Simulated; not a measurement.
# How long does r²SCAN take for AlSiNH6Cl?

AlSiNH6Cl has 10 atoms, and is taken here with a charge of +1 and with spin multiplicity 1. A run at the r²SCAN-D4/def2-SVP level (98 basis functions) needed 0.78 s, on 2 threads of an Intel Xeon 6975P-C (Granite Rapids). Every run below took under ten seconds.

Neighbour distances include: Si–Cl 2.46 Å, Si–N 2.07 Å, Cl–H 1.42 Å, Si–H 1.48 Å. No bond of normal length joins AlH and SiNH5Cl, which come within 1.40 Å. Single points, run with an electronic-structure code. Each run used 2 threads of an Intel Xeon 6975P-C (Granite Rapids).

| Method | Basis | Energy (hartree) | HOMO–LUMO gap (eV) | Wall time | Notes |
| --- | --- | --- | --- | --- | --- |
| r²SCAN-D4 | def2-SVP (98 functions) | −1049.69971 | 3.29 | 0.78 s | no search from other starts |
| HF | STO-3G (38 functions) | −1036.19280 | – | 0.12 s |  |

No cost ratio is given, since the runs differ in settings.

The r²SCAN-D4/def2-SVP run was launched with `dft run input.yaml --threads 2 --pin off --max-ram 4350MiB --events-out events.jsonl --progress --plain --runs-dir runs`.

Times are wall-clock times, each measured once on a host shared with other jobs, which makes it rough. The program was a development build of December 2026, and later builds may differ in speed. Unless noted, its times include a search for a lower state from other starts. Results belong to these settings; their convergence is not shown here.
